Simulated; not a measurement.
# The cost of calculations on C2H9BO

C2H9BO has 13 atoms, and is taken here as neutral and with spin multiplicity 1. A geometry optimisation at the BHLYP/def2-SVP level (101 basis functions) took 68 s, on 2 threads of an Arm Neoverse V2. Every run below took under five minutes.

Neighbour distances at the start include: B–O 1.38 Å, B–C 1.57 to 1.58 Å, O–H 0.95 Å, C–H 1.09 to 1.10 Å. No bond of normal length joins C2H7BO and H2, which come within 2.22 Å. Geometry optimisation, computed with an electronic-structure code. Settings: def2-SVP (101 functions). BHLYP took 68 s on 2 threads of an Arm Neoverse V2. Result: energy −181.50097 hartree, dipole 1.60 D.

Neighbour distances at the start include: B–O 1.39 Å, B–C 1.57 to 1.58 Å, O–H 0.97 Å, C–H 1.10 to 1.11 Å. No bond of normal length joins C2H7BO and H2, which come within 2.22 Å. Geometry optimisation, run with an electronic-structure code. Settings: def2-SVP (101 functions). r²SCAN-D4 took 36 s on 4 threads of an Intel Xeon Platinum 8259CL (Cascade Lake). Result: energy −181.49581 hartree, dipole 1.45 D.

The BHLYP run was launched with `dft run input.yaml --threads 2 --pin off --max-ram 3072MiB --backend cpu --events-out ev --progress --plain --runs-dir out`.

Each time is the wall time of a single run on a host shared with other jobs, which makes it rough. The program was a development build of December 2026, and later builds may differ in speed. Unless noted, its times include a search for a lower state from other starts. Results belong to these settings; their convergence is not shown here.
